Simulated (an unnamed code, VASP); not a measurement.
# F: results and run times by method

The system is a crystal of composition F. A run at the HSE06 level (4 atoms, 6×6×4 k mesh) finished in 1.8 min in the unnamed code, on 2 threads of an Arm Neoverse N1.

Cell: 4 atoms, space group Cmce, edges of 2.951, 2.951 and 6.545 Å, angles of 90°, 90° and 66.1°, 13.03 Å³ per atom. Single points with forces, stress and bands on a path, run with the unnamed code. Settings: no spin polarisation. Hardware for each run: 2 threads of an Arm Neoverse N1.

| Method | Basis | k mesh | Gap (eV) | Pressure (GPa) | Largest force (eV/Å) | Wall time | Notes |
| --- | --- | --- | --- | --- | --- | --- | --- |
| PBE | PAW, 420 eV | 10×10×4 | 2.94 | 4.6 | 0.600 | 6.5 s | also fields on a grid |
| r²SCAN | PAW, 500 eV | 10×10×4 | 3.79 | 0.7 | 0.030 | 10 s |  |
| HF | PAW, 420 eV | 6×6×4 | 19.08 | −6.0 | 3.560 | 2.2 min | also fields on a grid |
| HSE06 | PAW, 420 eV | 6×6×4 | 6.15 | 0.0 | 1.005 | 1.8 min | also fields on a grid |
| PBE0 | PAW, 420 eV | 6×6×4 | 6.96 | 0.1 | 0.999 | 1.9 min |  |

At the same numerical settings on the same kind of machine, HSE06 took about 0.83 times as long as HF. A ratio under one can come from fewer iterations or a quieter host. No ratio to HF is drawn for PBE0, since the runs differ in settings.

The cell is the same as above. Single points with forces and stress, computed with VASP 6.6.1. Settings: no spin polarisation.

| Method | Basis | k mesh | Gap (eV) | Pressure (GPa) | Largest force (eV/Å) | Notes |
| --- | --- | --- | --- | --- | --- | --- |
| PBE | PAW (F), 600 eV | 6×6×2 | 2.87 | 5.1 | 0.986 |  |
| r²SCAN+rVV10 | PAW (F), 660 eV | 8×8×4 | 3.69 | 0.8 | 0.543 | also fields on a grid |
| r²SCANh | PAW (F), 580 eV | 6×6×4 | 5.21 | 0.5 | 0.004 |  |

Starting cell: 4 atoms, space group Cmce, edges of 3.392, 3.392 and 6.715 Å, angles of 90°, 90° and 65°, 17.51 Å³ per atom. Relaxations of cell and atoms, run with the unnamed code. Further output: fields on a grid. Settings: an 8×8×4 k mesh; no spin polarisation. Hardware for each run: 2 threads of an Arm Neoverse N1.

| Method | Basis | Relaxed volume (Å³/atom) | Gap (eV) | Wall time |
| --- | --- | --- | --- | --- |
| PBE-D4 | PAW, 420 eV | 17.20 | 3.07 | 33 s |
| r²SCAN+rVV10 | PAW, 500 eV | 13.03 | 3.78 | 3.3 min |

No ratio is drawn from the two times, since the runs differ in settings.

The HSE06 run was launched with `dft run input.yaml --threads 2 --pin off --max-ram 2211MiB --backend cpu --events-out ev --progress --plain --runs-dir out`.

Each time is the wall time of a single run on a host shared with other jobs, which makes it rough. The times of the unnamed code are those of a development build of December 2026. Gaps are read on the k mesh, which can miss the band edges. The results hold for the settings shown, and need not be converged.
